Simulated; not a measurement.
The cost of calculations on CH6InNO

CH6InNO has 10 atoms, and is taken here as neutral and with spin multiplicity 1. A run at the CCSD(T)/def2-TZVPP level (227 basis functions) finished in 2.1 min, on 4 threads of an Arm Neoverse V1. Every run below took under five minutes.

Neighbour distances include: In–O 1.90 Å, In–N 2.28 Å, In–C 2.11 Å, In–H 2.11 Å. The geometry comes from a search for a transition state. Single points, computed with an electronic-structure code. Settings: core potential. Hardware for each run: 4 threads of an Arm Neoverse V1.

Method     Basis                       Energy (hartree)  Correlation energy (hartree)  HOMO–LUMO gap (eV)  Wall time  Notes
BLYP-D4    def2-TZVPP (227 functions)  −361.79323        –                             –                   1.6 s
PBE-D4     def2-TZVPP (227 functions)  −361.68393        –                             –                   1.6 s
B97M-V     def2-TZVPP (227 functions)  −361.83687        –                             –                   7.5 s
r²SCAN-D4  def2-TZVPP (227 functions)  −361.85418        –                             –                   3.1 s
B3LYP-D4   def2-TZVPP (227 functions)  −361.95377        –                             –                   2.0 s
PBE0-D4    def2-TZVPP (227 functions)  −361.67837        –                             5.65                2.2 s
ωB97M-V    def2-TZVPP (227 functions)  −361.73972        –                             –                   7.0 s
B2PLYP     def2-TZVPP (227 functions)  −361.52830        –                             –                   5.5 s      7 frozen orbitals
MP2        def2-QZVPP (433 functions)  −361.10501        −1.20864                      –                   16 s       7 frozen orbitals
RPA@PBE    def2-TZVPP (227 functions)  −361.29855        −1.47658                      –                   6.0 s      7 frozen orbitals
CCSD(T)    def2-TZVPP (227 functions)  −360.90187        −1.01582                      –                   2.1 min    7 frozen orbitals

On like hardware and at like settings, B2PLYP/def2-TZVPP took about 3.3 times as long as PBE-D4/def2-TZVPP, RPA@PBE/def2-TZVPP about 3.6 times and CCSD(T)/def2-TZVPP about 76 times. No ratio to PBE-D4/def2-TZVPP is drawn for MP2/def2-QZVPP, since the runs differ in settings.

The CCSD(T)/def2-TZVPP run was launched with:
    dft run in.yaml --threads 4 --pin off --events-out ev --progress --plain --max-ram 9574MiB

Times are wall-clock times, each measured once on a shared host, where other jobs can slow it. The times of the program are those of a development build of December 2026. Unless noted, its times include a search for a lower state from other starts. Results belong to these settings; their convergence is not shown here.
